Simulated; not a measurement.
What PBEsol and HSE06 cost for Ga31SnP32

The system is a supercell of composition Ga31SnP32 with a charge of −1 per cell. A run at the HSE06 level (64 atoms, 1×1×1 shifted k mesh) took 23 s, on one NVIDIA GB200 GPU and 8 threads of an Arm Neoverse V2.

Cell: 64 atoms, edges of 10.877 Å, angles of 90°, 20.11 Å³ per atom. Single point with forces, populations and analysis of states, computed with an electronic-structure code. Settings: plane waves to 420 eV with PAW; a 1×1×1 shifted k mesh; no spin polarisation; symmetry off. HSE06 took 23 s on one NVIDIA GB200 GPU and 8 threads of an Arm Neoverse V2. Result: gap 0.96 eV, largest force 0.119 eV/Å.

Starting cell: 64 atoms, edges of 10.877 Å, angles of 90°, 20.11 Å³ per atom. Its atoms' positions may differ from those above. Relaxation of the atoms, computed with an electronic-structure code. Further output: populations. Settings: plane waves to 420 eV with PAW; a 1×1×1 shifted k mesh; no spin polarisation; symmetry off. PBEsol took 5.8 s on one NVIDIA GB200 GPU and 8 threads of an Arm Neoverse V2. Result: gap 0.55 eV.

The HSE06 run was launched with:
    dft run in.yaml --threads 8 --pin off --max-ram 118750MiB --runs-dir r --events-out ev --progress --plain --backend cuda --devices 0, --max-vram 170GiB

Each time is the wall time of a single run on a shared host, where other jobs can slow it. Other jobs may have used the GPU too. The program was a development build of December 2026, and later builds may differ in speed. Gaps lie between the cell's highest filled and lowest empty level on the k mesh. The results hold for the settings shown, and need not be converged.
